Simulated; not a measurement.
# Timings for C5H6BrFSi: r²SCAN, CCSD(T) and more

C5H6BrFSi (SMILES CC1=CC=C[Si]1(F)Br) has 14 atoms, and is taken here as neutral and with spin multiplicity 1. A run at the CCSD(T)/def2-SVP level (164 basis functions) finished in 79 s, on 4 threads of an Arm Neoverse V1. Every run below took under five minutes.

Neighbour distances include: Si–Br 2.22 Å, Si–F 1.62 Å, Si–C 1.85 to 1.87 Å, C–C 1.35 to 1.49 Å. Single points, computed with an electronic-structure code. Each run used 4 threads of an Arm Neoverse V1.

| Method | Basis | Energy (hartree) | Correlation energy (hartree) | Wall time | Notes |
| --- | --- | --- | --- | --- | --- |
| MP2 | def2-TZVPP (360 functions) | −3155.27955 | −1.43320 | 18 s | 20 frozen orbitals |
| CCSD(T) | def2-SVP (164 functions) | −3154.33290 | −1.25102 | 79 s | 20 frozen orbitals |

No cost ratio is given, since the runs differ in settings.

Another geometry was used too. Neighbour distances include: Si–Br 2.21 Å, Si–F 1.61 Å, Si–C 1.87 to 1.89 Å, C–C 1.34 to 1.49 Å. Single point, run with an electronic-structure code. Settings: def2-SVP (164 functions); no search from other starts. r²SCAN-D4 took 3.0 s on 4 threads of an Arm Neoverse V1. Result: energy −3156.90590 hartree.

The CCSD(T)/def2-SVP run was launched with `dft run input.yaml --threads 4 --pin off --max-ram 7830MiB --events-out events.jsonl --progress --plain --runs-dir runs`.

Times are wall-clock times, each measured once on a host shared with other jobs, which makes it rough. The times of the program are those of a development build of December 2026. Unless noted, its times include a search for a lower state from other starts. Results belong to these settings; their convergence is not shown here.
